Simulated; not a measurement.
# Ta2Ge at 2 levels of theory: results, times and hardware

The system is a crystal of composition Ta2Ge. A run at the r²SCAN level (9 atoms, 6×6×10 k mesh) finished in 1.7 min, on 1 thread of an Intel Xeon at 2.7 GHz. Every run below took under ten minutes.

Cell: 9 atoms, space group P-62m, edges of 7.218, 7.218 and 3.415 Å, angles of 90°, 90° and 120°, 17.12 Å³ per atom. Single points with forces and stress, run with an electronic-structure code. Settings: a 6×6×10 k mesh; no spin polarisation. Hardware for each run: 1 thread of an Intel Xeon at 2.7 GHz.
- PBE (plane waves to 420 eV with PAW; also bands on a path, DOS, Bader charges, populations and fields on a grid): 8.4 min; no gap, pressure 0.0 GPa, largest force 0.008 eV/Å
- r²SCAN (plane waves to 500 eV with PAW): 1.7 min; no gap, pressure −3.4 GPa, largest force 0.059 eV/Å

No ratio is drawn from the two times, since the runs differ in settings.

The r²SCAN run was launched with `dft run input.yaml --threads 1 --pin off --max-ram 2560MiB --backend cpu --events-out ev --progress --plain --runs-dir out`.

Times are wall-clock times, each measured once on a host shared with other jobs, which makes it rough. The times of the program are those of a development build of December 2026. Results belong to these settings; their convergence is not shown here.
